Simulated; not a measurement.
# How long does r²SCAN take for CH6CdOSi?

CH6CdOSi has 10 atoms, and is taken here as neutral and with spin multiplicity 1. A run at the r²SCAN-D4/def2-SVP level (107 basis functions) finished in 5.8 s, on 2 threads of an AMD EPYC (Zen 3).

Neighbour distances include: Cd–Si 2.95 Å, Si–O 1.63 Å, C–O 1.38 Å, Si–H 1.48 to 1.49 Å. Single points, computed with an electronic-structure code. Hardware for each run: 2 threads of an AMD EPYC (Zen 3).

| Method | Basis | Energy (hartree) | Wall time | Notes |
| --- | --- | --- | --- | --- |
| r²SCAN-D4 | def2-SVP (107 functions) | −573.94450 | 5.8 s | no search from other starts; core potential |
| HF | STO-3G (52 functions) | −5811.84622 | 2.5 s |  |

No cost ratio is given, since the runs differ in settings.

The r²SCAN-D4/def2-SVP run was launched with `dft run input.yaml --threads 2 --pin off --max-ram 4350MiB --events-out events.jsonl --progress --plain --runs-dir runs`.

Each time is the wall time of a single run on a host shared with other jobs, which makes it rough. The program was a development build of December 2026, and later builds may differ in speed. Unless noted, its times include a search for a lower state from other starts. Results belong to these settings; their convergence is not shown here.
